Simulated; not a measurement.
# Timings for In5As4: PBE and PBE0

In5As4 has 9 atoms, and is taken here with a charge of +1 and with spin multiplicity 3, which need not be its ground state. A run at the PBE0-D4/def2-SVP level (258 basis functions) took 99 s, on 4 threads of an Arm Neoverse V1. Every run below took under five minutes.

Neighbour distances: In–In 3.28 to 3.48 Å, In–As 2.71 to 3.24 Å, As–As 2.43 to 2.61 Å. Single points, computed with an electronic-structure code. Settings: def2-SVP (258 functions); unrestricted; no search from other starts; core potential. Hardware for each run: 4 threads of an Arm Neoverse V1.
- PBE-D4 (started from an earlier run): 58 s; energy −9891.89408 hartree
- PBE0-D4: 99 s; energy −9892.10595 hartree

No ratio is drawn from the two times, since the runs differ in settings.

The PBE0-D4 run was launched with `dft run in.yaml --threads 4 --pin off --events-out ev --progress --plain --max-ram 6963MiB`.

Times are wall-clock times, each measured once on a host shared with other jobs, which makes it rough. The times of the program are those of a development build of December 2026. Results belong to these settings; their convergence is not shown here.
